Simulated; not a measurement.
# Timings for C9H10FeO2S: PBE, PBE0 and more

C9H10FeO2S has 23 atoms, and is taken here with a charge of −1 and with spin multiplicity 2. A run at the PBE0-D4/def2-SVP level (253 basis functions) needed 51 s, on 6 threads of an Arm Neoverse N1. Every run below took under a minute.

Neighbour distances include: Fe–S 2.31 Å, Fe–C 1.75 to 2.13 Å, C–S 1.83 Å, C–O 1.16 Å. Single points, computed with an electronic-structure code. Settings: def2-SVP (253 functions); unrestricted; no search from other starts. Each one ran with 6 threads of an Arm Neoverse N1.

| Method | Energy (hartree) | Wall time | Notes |
| --- | --- | --- | --- |
| PBE-D4 | −2159.82917 | 19 s | started from an earlier run |
| r²SCAN-D4 | −2160.48055 | 46 s | started from an earlier run |
| PBE0-D4 | −2159.83551 | 51 s |  |

No ratio to PBE-D4 is drawn for r²SCAN-D4 or PBE0-D4, because of different settings or a start from an earlier run. The highest filled level lies above zero in at least one run, where the extra charge is then held only by the finite basis.

The PBE0-D4 run was launched with `dft run in.yaml --threads 6 --pin off --events-out ev --progress --plain --max-ram 7833MiB`.

Times are wall-clock times, each measured once on a host shared with other jobs, which makes it rough. The program was a development build of December 2026, and later builds may differ in speed. The results hold for the settings shown, and need not be converged.
